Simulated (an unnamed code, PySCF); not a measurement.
# Timings for C3H8Si: PBE, CCSD(T) and more

C3H8Si (SMILES C[SiH]1CC1) has 12 atoms, and is taken here as neutral and with spin multiplicity 1. A run at the CCSD(T)/def2-TZVPP level (247 basis functions) took 7.4 min in the unnamed code, on 2 threads of an Arm Neoverse V2.

Neighbour distances: Si–C 1.84 to 1.86 Å, C–C 1.55 Å, Si–H 1.48 Å, C–H 1.09 Å. Single points, computed with the unnamed code. Hardware for each run: 2 threads of an Arm Neoverse V2.

| Method | Basis | Energy (hartree) | Correlation energy (hartree) | HOMO–LUMO gap (eV) | Wall time | Notes |
| --- | --- | --- | --- | --- | --- | --- |
| LDA | def2-TZVPP (247 functions) | −406.34913 | – | 5.53 | 1.6 s |  |
| BLYP-D4 | def2-TZVPP (247 functions) | −408.59017 | – | 5.53 | 2.6 s |  |
| B97M-V | def2-TZVPP (247 functions) | −408.58433 | – | 6.00 | 12 s |  |
| r²SCAN | def2-TZVPP (247 functions) | −408.54978 | – | – | 4.7 s |  |
| HSE06-D4 | def2-TZVPP (247 functions) | −408.37311 | – | 6.75 | 3.8 s |  |
| PBE0-D4 | def2-TZVPP (247 functions) | −408.38806 | – | 7.52 | 3.4 s |  |
| r²SCANh-D4 | def2-TZVPP (247 functions) | −408.54653 | – | 6.84 | 6.0 s |  |
| PBE-QIDH | def2-TZVPP (247 functions) | −408.27893 | – | – | 6.5 s | 8 frozen orbitals |
| MP2 | def2-QZVPP (481 functions) | −407.91661 | −0.68793 | – | 27 s | 8 frozen orbitals |
| RPA@PBE | def2-TZVPP (247 functions) | −408.28863 | −1.11609 | – | 7.5 s | 8 frozen orbitals |
| CCSD(T) | def2-TZVPP (247 functions) | −407.93634 | −0.72226 | – | 7.4 min | 8 frozen orbitals |

At the same numerical settings on the same kind of machine, PBE-QIDH/def2-TZVPP took about 4.1 times as long as LDA/def2-TZVPP, RPA@PBE/def2-TZVPP about 4.7 times and CCSD(T)/def2-TZVPP about 280 times. No ratio to LDA/def2-TZVPP is drawn for MP2/def2-QZVPP, since the runs differ in settings.

Another geometry was used too. Neighbour distances: Si–C 1.86 to 1.87 Å, C–C 1.54 Å, Si–H 1.49 Å, C–H 1.10 Å. NMR calculations, computed with PySCF 2.14.0 (with in-house routines). Settings: pcSseg-2 (263 functions); density fitting. Each run used 1 thread of an Arm Neoverse V2.

| Method | Mean C shielding (ppm) | Mean H shielding (ppm) | HOMO–LUMO gap (eV) |
| --- | --- | --- | --- |
| PBE | 185.9 | 30.48 | 5.35 |
| B3LYP | 186.5 | 30.73 | 6.72 |

With matching settings and hardware, B3LYP took about as long as PBE.

The CCSD(T)/def2-TZVPP run was launched with `dft run in.yaml --threads 2 --pin off --events-out ev --progress --plain --max-ram 4352MiB`.

Each time is the wall time of a single run on a host shared with other jobs, which makes it rough. The unnamed code was a development build of December 2026, and later builds may differ in speed. Unless noted, its times include a search for a lower state from other starts. The results hold for the settings shown, and need not be converged.
